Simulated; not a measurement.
CH4F3NZr at 2 levels of theory: results, times and hardware

CH4F3NZr has 10 atoms, and is taken here as neutral and with spin multiplicity 3, which need not be its ground state. A run at the PBE0/def2-SVPD level (175 basis functions) took 19 s, on 2 threads of an Arm Neoverse V1. Every run below took under a minute.

Neighbour distances include: Zr–F 1.91 Å, Zr–N 2.01 Å, Zr–C 3.08 Å, C–N 1.45 Å. Single point, run with an electronic-structure code. Settings: def2-SVPD (175 functions); unrestricted; core potential. PBE0 took 19 s on 2 threads of an Arm Neoverse V1. Result: energy −441.27581 hartree.

Another geometry was used too. Neighbour distances include: Zr–F 1.86 to 1.87 Å, Zr–N 2.00 Å, Zr–C 2.79 Å, C–N 1.47 Å. Single point, run with an electronic-structure code. Settings: def2-SVP (121 functions); unrestricted; no search from other starts; core potential. r²SCAN-D4 took 9.0 s on 2 threads of an Arm Neoverse V1. Result: energy −441.47416 hartree.

The PBE0/def2-SVPD run was launched with:
    dft run input.yaml --threads 2 --pin off --max-ram 5220MiB --events-out events.jsonl --progress --plain --runs-dir runs

Times are wall-clock times, each measured once on a host shared with other jobs, which makes it rough. The times of the program are those of a development build of December 2026. Unless noted, its times include a search for a lower state from other starts. The results hold for the settings shown, and need not be converged.
